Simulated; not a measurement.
# How long does CCSD(T) take for Li3N2?

Li3N2 has 5 atoms, and is taken here with a charge of −1 and with spin multiplicity 3, which need not be its ground state. A run at the CCSD(T)/def2-TZVPPD level (140 basis functions) needed 48 s, on 4 threads of an Arm Neoverse V2, building on an earlier run.

Neighbour distances: N–N 1.25 Å, Li–N 1.77 to 2.00 Å, Li–Li 2.91 to 2.92 Å. Single points, computed with an electronic-structure code. Settings: unrestricted; no search from other starts. Hardware for each run: 4 threads of an Arm Neoverse V2.

| Method | Basis | Energy (hartree) | Correlation energy (hartree) | Wall time | Notes |
| --- | --- | --- | --- | --- | --- |
| PBE-D4 | def2-TZVPD (125 functions) | −131.93309 | – | 1.7 s | started from an earlier run |
| r²SCAN-D4 | def2-TZVPD (125 functions) | −132.04593 | – | 3.6 s | started from an earlier run |
| HF | STO-3G (25 functions) | −129.48027 | – | 0.10 s |  |
| B3LYP-D4 | def2-TZVPD (125 functions) | −132.14057 | – | 1.9 s | started from an earlier run |
| BHLYP-D4 | def2-TZVPD (125 functions) | −132.03949 | – | 1.7 s | started from an earlier run |
| HSE06-D4 | def2-TZVPD (125 functions) | −131.92474 | – | 2.0 s | started from an earlier run |
| MP2 | def2-TZVPD (125 functions) | −131.79509 | −0.49972 | 0.80 s | 2 frozen orbitals; started from an earlier run |
| RPA@PBE | def2-TZVPD (125 functions) | −132.13301 | −0.88608 | 2.5 s | 2 frozen orbitals; started from an earlier run |
| CCSD(T) | def2-TZVPPD (140 functions) | −131.84492 | −0.54869 | 48 s | 2 frozen orbitals; started from an earlier run |

No ratio to PBE-D4/def2-TZVPD is drawn for the higher levels, because of different settings or a start from an earlier run. The highest filled level lies above zero in at least one run, where the extra charge is then held only by the finite basis. ⟨S²⟩ of the unrestricted determinant reaches 3.24, against 2.00 for a pure spin state. The T1 diagnostic reaches 0.045, so coupled cluster is less dependable here than usual.

The CCSD(T)/def2-TZVPPD run was launched with `dft run in.yaml --threads 4 --pin off --events-out ev --progress --plain --max-ram 3916MiB`.

Times are wall-clock times, each measured once on a shared host, where other jobs can slow it. The times of the program are those of a development build of December 2026. The results hold for the settings shown, and need not be converged.
